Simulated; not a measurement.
# CH6BNO2 at 2 levels of theory: results, times and hardware

CH6BNO2 has 11 atoms, and is taken here as neutral and with spin multiplicity 3, which need not be its ground state. A run at the CAM-B3LYP-D4/cc-pVTZ-DK level (234 basis functions) finished in 3.0 s, on 4 threads of an Intel Xeon Platinum 8375C (Ice Lake). Every run below took under a minute.

Neighbour distances include: C–O 1.31 Å, B–O 1.44 Å, C–N 1.32 Å, B–C 1.61 Å. Single point, run with an electronic-structure code. Settings: aug-cc-pVDZ (169 functions); unrestricted. B97 took 11 s on 4 threads of an Intel Xeon Platinum 8375C (Ice Lake). Result: energy −271.56502 hartree.

Another geometry was used too. Neighbour distances include: C–O 1.38 Å, B–O 1.42 Å, C–N 1.57 Å, B–C 1.84 Å. The geometry need not be a minimum. Single point, run with an electronic-structure code. Settings: cc-pVTZ-DK (234 functions); restricted open-shell; no search from other starts. CAM-B3LYP-D4 took 3.0 s on 4 threads of an Intel Xeon Platinum 8375C (Ice Lake). Result: energy −271.66082 hartree.

The CAM-B3LYP-D4/cc-pVTZ-DK run was launched with `dft run in.yaml --threads 4 --pin off --events-out ev --progress --plain --max-ram 10444MiB`.

Times are wall-clock times, each measured once on a shared host, where other jobs can slow it. The times of the program are those of a development build of December 2026. Unless noted, its times include a search for a lower state from other starts. The results hold for the settings shown, and need not be converged.
